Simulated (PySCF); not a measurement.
# What PBE and PBE0 cost for C6H5NO3

C6H5NO3 (SMILES C=Cc1oncc1OC=O) has 15 atoms, and is taken here as neutral and with spin multiplicity 1. An NMR calculation at the PBE0/MINI level (55 basis functions) needed 5.5 s in PySCF, on 1 thread of an Intel Xeon Platinum 8559C (Emerald Rapids). Every run below took under a minute.

Neighbour distances include: N–O 1.35 Å, C–O 1.19 to 1.37 Å, C–N 1.30 Å, C–C 1.33 to 1.44 Å. NMR calculations, run with PySCF 2.14.0 (with in-house routines). Settings: density fitting. Each one ran with 1 thread of an Intel Xeon Platinum 8559C (Emerald Rapids).
- PBE (def2-SVPD, 249 functions; continuum solvent, benzene): 33 s; mean C shielding 58.0 ppm, mean H shielding 24.26 ppm, HOMO–LUMO gap 3.44 eV
- PBE0 (MINI, 55 functions): 5.5 s; mean C shielding 110.0 ppm, mean H shielding 22.22 ppm, HOMO–LUMO gap 5.46 eV

No ratio is drawn from the two times, since the runs differ in settings.

Each time is the wall time of a single run on a shared host, where other jobs can slow it. Results belong to these settings; their convergence is not shown here.
